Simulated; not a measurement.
Timings for Sr5Si3: PBE and r²SCAN

The system is a crystal of composition Sr5Si3. A relaxation of cell and atoms at the r²SCAN level (16 atoms, 5×5×5 k mesh) finished in 91 s, on 6 threads of an Intel Xeon Platinum 8488C (Sapphire Rapids).

Starting cell: 16 atoms, space group I4/mcm, edges of 9.726 Å, angles of 130.9°, 130.9° and 72°, 32.17 Å³ per atom. Relaxations of cell and atoms, computed with an electronic-structure code. Settings: no spin polarisation.

Method  Basis                         k mesh  Relaxed volume (Å³/atom)  Gap (eV)  Wall time  Hardware                                                Notes
PBE     PAW, 420 eV                   8×8×8   32.28                     none      15 min     1 thread, Arm Neoverse V1                               also fields on a grid
r²SCAN  PAW (an earlier set), 500 eV  5×5×5   32.32                     none      91 s       6 threads, Intel Xeon Platinum 8488C (Sapphire Rapids)

No ratio is drawn from the two times, since the runs differ in hardware and settings.

The r²SCAN run was launched with:
    dft run input.yaml --threads 6 --pin off --max-ram 14336MiB --backend cpu --events-out ev --progress --plain --runs-dir out

Each time is the wall time of a single run on a host shared with other jobs, which makes it rough. The times of the program are those of a development build of December 2026. Results belong to these settings; their convergence is not shown here.
